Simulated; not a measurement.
# What PBEsol and HSE06 cost for AgGa32As32

The system is a supercell of composition AgGa32As32 with a charge of +1 per cell. A run at the HSE06 level (65 atoms, 1×1×1 shifted k mesh) needed 89 s, on one NVIDIA H100 GPU and 4 threads of an AMD EPYC 7R13 (Zen 3). Every run below took under five minutes.

Cell: 65 atoms, edges of 11.320 Å, angles of 90°, 22.32 Å³ per atom. Single point with forces, populations, fields on a grid and analysis of states, computed with an electronic-structure code. Settings: plane waves to 420 eV with PAW; a 1×1×1 shifted k mesh; no spin polarisation; symmetry off. HSE06 took 89 s on one NVIDIA H100 GPU and 4 threads of an AMD EPYC 7R13 (Zen 3). Result: largest force 0.092 eV/Å.

At one k point in this cell, the results of HSE06 may be off.

Starting cell: 65 atoms, edges of 11.320 Å, angles of 90°, 22.32 Å³ per atom. Its atoms' positions may differ from those above. Relaxation of the atoms, computed with an electronic-structure code. Further output: populations. Settings: plane waves to 420 eV with PAW; a 1×1×1 shifted k mesh; no spin polarisation; symmetry off. PBEsol took 4.9 s on one NVIDIA GB200 GPU and 8 threads of an Arm Neoverse V2. Result: gap 1.15 eV.

The HSE06 run was launched with `dft run in.yaml --threads 4 --pin off --max-ram 42750MiB --runs-dir r --events-out ev --progress --plain --backend cuda --devices 0, --max-vram 37GiB`.

Times are wall-clock times, each measured once on a shared host, where other jobs can slow it. Other jobs may have used the GPU too. The times of the program are those of a development build of December 2026. Gaps lie between the cell's highest filled and lowest empty level on the k mesh. Results belong to these settings; their convergence is not shown here.
